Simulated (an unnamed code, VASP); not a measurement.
# How long does HSE06 take for Hf7O15Cl?

The system is a supercell of composition Hf7O15Cl with a charge of −1 per cell. A run at the HSE06 level (23 atoms, 1×1×1 shifted k mesh) took 52 s in the unnamed code, on 8 threads of an Intel Xeon 6975P-C (Granite Rapids), building on an earlier run.

Cell: 23 atoms, edges of 7.471, 6.784 and 7.336 Å, angles of 63.8°, 65.7° and 61.7°, 12.35 Å³ per atom. Single points with forces, computed with the unnamed code. Settings: a 1×1×1 shifted k mesh; spin-polarised; total moment held. Each one ran with 8 threads of an Intel Xeon 6975P-C (Granite Rapids).

| Method | Basis | Gap (eV) | Largest force (eV/Å) | Net moment (μB) | Wall time | Notes |
| --- | --- | --- | --- | --- | --- | --- |
| PBE | PAW (an earlier set), 550 eV | 0.35 | 0.012 | 2.00 | 4.5 s |  |
| r²SCAN | PAW (an earlier set), 500 eV | 0.49 | 0.569 | 2.00 | 7.0 s |  |
| HSE06 | PAW (an earlier set), 420 eV | 1.31 | 1.859 | 2.00 | 52 s | started from an earlier run; also populations, field gradients and analysis of states |

No ratio to PBE is drawn for r²SCAN or HSE06, since the runs differ in settings. At one k point in this cell, the results of HSE06 may be off.

Cell: 23 atoms, edges of 7.471, 6.784 and 7.336 Å, angles of 63.8°, 65.7° and 61.7°, 12.35 Å³ per atom. Its atoms' positions may differ from those above. Single points with forces and stress, computed with VASP 6.6.1. Settings: no spin polarisation. Hardware for each run: 1 MPI rank on an Intel Xeon.

| Method | Basis | k mesh | Largest force (eV/Å) | Notes |
| --- | --- | --- | --- | --- |
| PBE | PAW (Cl, Hf_pv, O), 520 eV | 1×1×1 | 0.569 |  |
| r²SCAN | PAW (Cl, Hf_pv, O), 580 eV | 1×1×1 shifted | 0.410 | symmetry off |
| HSE06 | PAW (Cl, Hf_pv, O), 520 eV | 1×1×1 shifted | 0.732 | PRECFOCK = Fast; symmetry off |

The HSE06 (unnamed code) run was launched with `dft run input.yaml --threads 8 --pin off --max-ram 18841MiB --backend cpu --events-out ev --progress --plain --runs-dir out`.

Each time is the wall time of a single run on a host shared with other jobs, which makes it rough. The times of the unnamed code are those of a development build of December 2026. With spin, its times can include a search for a lower state. Gaps lie between the cell's highest filled and lowest empty level on the k mesh. The 1×1×1 mesh is coarse, and a denser one would cost more. The results hold for the settings shown, and need not be converged.
